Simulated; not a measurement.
# What PBE and CCSD(T) cost for MgPH

MgPH has 3 atoms, and is taken here as neutral and with spin multiplicity 3, which need not be its ground state. A run at the CCSD(T)/def2-QZVPP level (163 basis functions) finished in 10 s, on 4 threads of an Arm Neoverse V1.

Neighbour distances: Mg–P 2.46 Å, Mg–H 1.70 Å. The geometry need not be a minimum. Single points, run with an electronic-structure code.

| Method | Basis | Energy (hartree) | Correlation energy (hartree) | Wall time | Hardware | Notes |
| --- | --- | --- | --- | --- | --- | --- |
| LDA | 6-31G (28 functions) | −539.67463 | – | 0.66 s | 1 thread, Intel Xeon at 2.6 GHz | unrestricted |
| PBE | 6-31G (28 functions) | −541.62462 | – | 1.3 s | 1 thread, Intel Xeon at 2.6 GHz | unrestricted |
| r²SCAN | 6-31G (28 functions) | −541.85782 | – | 3.0 s | 1 thread, Intel Xeon at 2.6 GHz | unrestricted |
| HF | 6-31G (28 functions) | −540.84855 | – | 0.48 s | 1 thread, Intel Xeon at 2.6 GHz | unrestricted |
| B3LYP | 6-31G (28 functions) | −541.95386 | – | 0.96 s | 1 thread, Intel Xeon at 2.6 GHz | unrestricted |
| PBE0 | 6-31G (28 functions) | −541.67624 | – | 0.84 s | 1 thread, Intel Xeon at 2.6 GHz | unrestricted |
| ωB97M-V | 6-31G (28 functions) | −541.87535 | – | 4.5 s | 1 thread, Intel Xeon at 2.6 GHz | unrestricted |
| B2PLYP | 6-31G (28 functions) | −541.64143 | – | 1.1 s | 1 thread, Intel Xeon at 2.6 GHz | 10 frozen orbitals; unrestricted |
| MP2 | cc-pVDZ (41 functions) | −541.01814 | −0.11834 | 1.0 s | 1 thread, Arm Neoverse V2 | no frozen orbitals; unrestricted; also forces |
| RPA@PBE | 6-31G (28 functions) | −540.94957 | −0.11352 | 2.7 s | 1 thread, Intel Xeon at 2.6 GHz | 10 frozen orbitals; unrestricted |
| SC-NEVPT2(4,4) | 6-31G (28 functions) | −540.89356 | – | 0.87 s | 1 thread, Intel Xeon at 2.6 GHz | frozen core; restricted open-shell |
| CCSD(T) | 6-31G (28 functions) | −540.90736 | −0.05882 | 0.76 s | 1 thread, Intel Xeon at 2.6 GHz | 10 frozen orbitals; unrestricted |
| CCSD(T) | def2-QZVPP (163 functions) | −541.10741 | −0.18474 | 10 s | 4 threads, Arm Neoverse V1 | 10 frozen orbitals; unrestricted |
| CCSDT | 6-31++G** (52 functions) | −541.00092 | −0.13602 | 64 s | 1 thread, Intel Xeon at 2.6 GHz | 10 frozen orbitals; restricted open-shell; also forces |
| CCSDT(Q) | 6-31G (28 functions) | −540.90786 | −0.05930 | 2.4 s | 1 thread, Intel Xeon at 2.6 GHz | 10 frozen orbitals; unrestricted |
| CCSDTQ | 6-31G (28 functions) | −540.90787 | −0.05931 | 21 s | 1 thread, Intel Xeon at 2.6 GHz | 10 frozen orbitals; unrestricted |
| full CI | 6-31G (28 functions) | −540.90786 | – | 10 s | 1 thread, Intel Xeon at 2.6 GHz | 10 frozen orbitals; restricted open-shell |

No ratio to PBE/6-31G is drawn for the higher levels, because of different hardware or settings or searches for a lower state. CCSDTQ/6-31G lies 0.51 millihartree below CCSD(T)/6-31G.

The CCSD(T)/def2-QZVPP run was launched with `dft run in.yaml --threads 4 --pin off --events-out ev --progress --plain --max-ram 9574MiB`.

Times are wall-clock times, each measured once on a shared host, where other jobs can slow it. The program was a development build of December 2026, and later builds may differ in speed. Unless noted, its times include a search for a lower state from other starts. Results belong to these settings; their convergence is not shown here.
